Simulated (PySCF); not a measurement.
# C3H4AlFO2: results and run times by method

C3H4AlFO2 (SMILES [F][AlH-]1[O]C=CC=[O+]1) has 11 atoms, and is taken here as neutral and with spin multiplicity 1. An NMR calculation at the PBE0/pcSseg-1 level (146 basis functions) needed 18 s in PySCF, on 1 thread of an Arm Neoverse N1.

Neighbour distances include: Al–F 1.67 Å, Al–O 1.85 Å, C–O 1.27 Å, C–C 1.40 Å. NMR calculations, computed with PySCF 2.14.0 (with in-house routines). Settings: pcSseg-1 (146 functions); density fitting. Hardware for each run: 1 thread of an Arm Neoverse N1.
- BP86: 27 s; mean C shielding 19.9 ppm, mean H shielding 24.78 ppm, HOMO–LUMO gap 3.41 eV
- PBE: 27 s; mean C shielding 20.0 ppm, mean H shielding 24.70 ppm, HOMO–LUMO gap 3.40 eV
- CAM-B3LYP: 24 s; mean C shielding 14.6 ppm, mean H shielding 24.85 ppm, HOMO–LUMO gap 7.80 eV
- PBE0: 18 s; mean C shielding 20.8 ppm, mean H shielding 24.76 ppm, HOMO–LUMO gap 5.42 eV
- ωB97X-D: 24 s; mean C shielding 19.7 ppm, mean H shielding 24.88 ppm, HOMO–LUMO gap 9.02 eV

With matching settings and hardware, PBE0 took about 0.67 times as long as PBE. A ratio under one can come from fewer iterations or a quieter host.

Each time is the wall time of a single run on a host shared with other jobs, which makes it rough. The results hold for the settings shown, and need not be converged.
